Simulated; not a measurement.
What PBE and r²SCAN50 cost for C2H6FMgN

C2H6FMgN (SMILES C[N](C)[Mg][F]) has 11 atoms, and is taken here as neutral and with spin multiplicity 3, which need not be its ground state. A run at the r²SCAN50-D3(BJ)-ATM/def2-SVPD level (152 basis functions) took 4.2 s, on 4 threads of an Intel Xeon Platinum 8488C (Sapphire Rapids).

Neighbour distances: Mg–F 1.62 Å, Mg–N 1.93 Å, C–N 1.33 to 1.53 Å, C–H 0.93 to 1.27 Å. The geometry need not be a minimum. Single point, computed with an electronic-structure code. Settings: def2-SVPD (152 functions); restricted open-shell; density fitting. r²SCAN50-D3(BJ)-ATM took 4.2 s on 4 threads of an Intel Xeon Platinum 8488C (Sapphire Rapids). Result: energy −433.92220 hartree.

Another geometry was used too. Neighbour distances: Mg–F 1.76 Å, Mg–N 1.96 Å, C–N 1.37 Å, C–H 1.07 to 1.16 Å. The geometry need not be a minimum. Single point with forces, run with an electronic-structure code. Settings: cc-pVDZ (104 functions); unrestricted. PBE-D3(BJ)-ATM took 3.3 s on 4 threads of an Intel Xeon Platinum 8488C (Sapphire Rapids). Result: energy −434.05557 hartree, dipole 8.41 D.

The r²SCAN50-D3(BJ)-ATM/def2-SVPD run was launched with:
    dft run in.yaml --threads 4 --pin off --events-out ev --progress --plain --max-ram 10444MiB

Times are wall-clock times, each measured once on a shared host, where other jobs can slow it. The program was a development build of December 2026, and later builds may differ in speed. Unless noted, its times include a search for a lower state from other starts. Results belong to these settings; their convergence is not shown here.
